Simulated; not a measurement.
# Timings for LaAgO2: PBEsol and r²SCAN

The system is a crystal of composition LaAgO2. A relaxation of cell and atoms at the r²SCAN+rVV10 level (8 atoms, 6×6×6 k mesh) took 59 s, on 4 threads of an Arm Neoverse V2. Every run below took under five minutes.

Starting cell: 8 atoms, space group I-42d, edges of 6.918 Å, angles of 138.3°, 138.3° and 60.5°, 18.13 Å³ per atom. Relaxation of cell and atoms, run with an electronic-structure code. Settings: plane waves to 500 eV with PAW; a 6×6×6 k mesh; no spin polarisation. r²SCAN+rVV10 took 59 s on 4 threads of an Arm Neoverse V2. Result: relaxed volume 18.35 Å³/atom, gap 1.18 eV.

Starting cell: 8 atoms, space group I-42d, edges of 6.519 Å, angles of 130.9°, 130.9° and 72°, 19.36 Å³ per atom. Relaxation of cell and atoms, run with an electronic-structure code. Settings: plane waves to 420 eV with PAW; a 6×6×6 k mesh; no spin polarisation. PBEsol took 81 s on 4 threads of an Arm Neoverse V1. Result: relaxed volume 18.13 Å³/atom, gap 0.77 eV.

The r²SCAN+rVV10 run was launched with `dft run input.yaml --threads 4 --pin off --max-ram 4608MiB --backend cpu --events-out ev --progress --plain --runs-dir out`.

Times are wall-clock times, each measured once on a shared host, where other jobs can slow it. The times of the program are those of a development build of December 2026. Gaps are read on the k mesh, which can miss the band edges. The results hold for the settings shown, and need not be converged.
